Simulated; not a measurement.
# What PBE and r²SCAN cost for Na4Hg3Al

The system is a crystal of composition Na4Hg3Al. A run at the r²SCAN level (8 atoms, 6×6×4 k mesh) took 50 s, on 1 thread of an Arm Neoverse V2. Every run below took under a minute.

Cell: 8 atoms, space group P-4m2, edges of 4.984, 4.984 and 7.742 Å, angles of 90°, 24.04 Å³ per atom. Single points with forces and stress, run with an electronic-structure code. Settings: no spin polarisation. Each run used 1 thread of an Arm Neoverse V2.

| Method | Basis | k mesh | Gap (eV) | Pressure (GPa) | Largest force (eV/Å) | Wall time |
| --- | --- | --- | --- | --- | --- | --- |
| PBE | PAW, 420 eV | 4×4×4 | none | −0.2 | 0.080 | 13 s |
| r²SCAN | PAW, 500 eV | 6×6×4 | none | −1.4 | 0.028 | 50 s |

No cost ratio is given, since the runs differ in settings.

The r²SCAN run was launched with `dft run input.yaml --threads 1 --pin off --max-ram 2560MiB --backend cpu --events-out ev --progress --plain --runs-dir out`.

Each time is the wall time of a single run on a shared host, where other jobs can slow it. The program was a development build of December 2026, and later builds may differ in speed. Results belong to these settings; their convergence is not shown here.
